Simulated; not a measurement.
# Timings for TlGeBr3: PBE, HSE06 and more

The system is a crystal of composition TlGeBr3. A run at the HSE06 level (5 atoms, 2×2×2 k mesh) needed 8.0 s, on 4 threads of an Arm Neoverse V2. Every run below took under five minutes.

Cell: 5 atoms, space group Pm-3m, edges of 5.472 Å, angles of 90°, 32.76 Å³ per atom. Single points with forces and stress, computed with an electronic-structure code. Settings: no spin polarisation.

| Method | Basis | k mesh | Gap (eV) | Pressure (GPa) | Wall time | Hardware | Notes |
| --- | --- | --- | --- | --- | --- | --- | --- |
| PBE | PAW, 420 eV | 6×6×6 | 0.43 | 0.7 | 3.0 s | 2 threads, Arm Neoverse V2 | also bands on a path |
| r²SCAN | PAW, 500 eV | 4×4×4 | 0.53 | 0.0 | 3.4 s | 2 threads, Arm Neoverse V2 |  |
| HSE06 | PAW, 420 eV | 2×2×2 | 1.02 | 2.5 | 8.0 s | 4 threads, Arm Neoverse V2 |  |

No ratio to PBE is drawn for r²SCAN or HSE06, since the runs differ in hardware or settings.

Starting cell: 5 atoms, space group Pm-3m, edges of 5.613 Å, angles of 90°, 35.36 Å³ per atom. Relaxation of cell and atoms, computed with an electronic-structure code. Settings: plane waves to 500 eV with PAW; an 8×8×8 k mesh; no spin polarisation. r²SCAN took 2.0 min on 1 thread of an Arm Neoverse V2. Result: relaxed volume 35.84 Å³/atom, no gap.

The HSE06 run was launched with `dft run input.yaml --threads 4 --pin off --max-ram 4608MiB --backend cpu --events-out ev --progress --plain --runs-dir out`.

Times are wall-clock times, each measured once on a shared host, where other jobs can slow it. The times of the program are those of a development build of December 2026. Gaps are read on the k mesh, which can miss the band edges. Results belong to these settings; their convergence is not shown here.
